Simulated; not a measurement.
# How long does r²SCAN take for CH6MoN2O?

CH6MoN2O has 11 atoms, and is taken here as neutral and with spin multiplicity 1. A run at the r²SCAN-D4/def2-SVP level (117 basis functions) finished in 1.4 s, on 2 threads of an Intel Xeon 6975P-C (Granite Rapids). Every run below took under ten seconds.

Neighbour distances include: Mo–O 1.72 Å, Mo–N 1.84 to 1.87 Å, N–N 1.41 Å, C–N 1.43 Å. Single points, run with an electronic-structure code. Each run used 2 threads of an Intel Xeon 6975P-C (Granite Rapids).
- r²SCAN-D4 (def2-SVP, 117 functions; no search from other starts; core potential): 1.4 s; energy −294.28992 hartree, HOMO–LUMO gap 1.23 eV
- HF (STO-3G, 53 functions): 0.42 s; energy −4158.08673 hartree

No cost ratio is given, since the runs differ in settings.

The r²SCAN-D4/def2-SVP run was launched with `dft run input.yaml --threads 2 --pin off --max-ram 5220MiB --events-out events.jsonl --progress --plain --runs-dir runs`.

Each time is the wall time of a single run on a shared host, where other jobs can slow it. The times of the program are those of a development build of December 2026. Unless noted, its times include a search for a lower state from other starts. The results hold for the settings shown, and need not be converged.
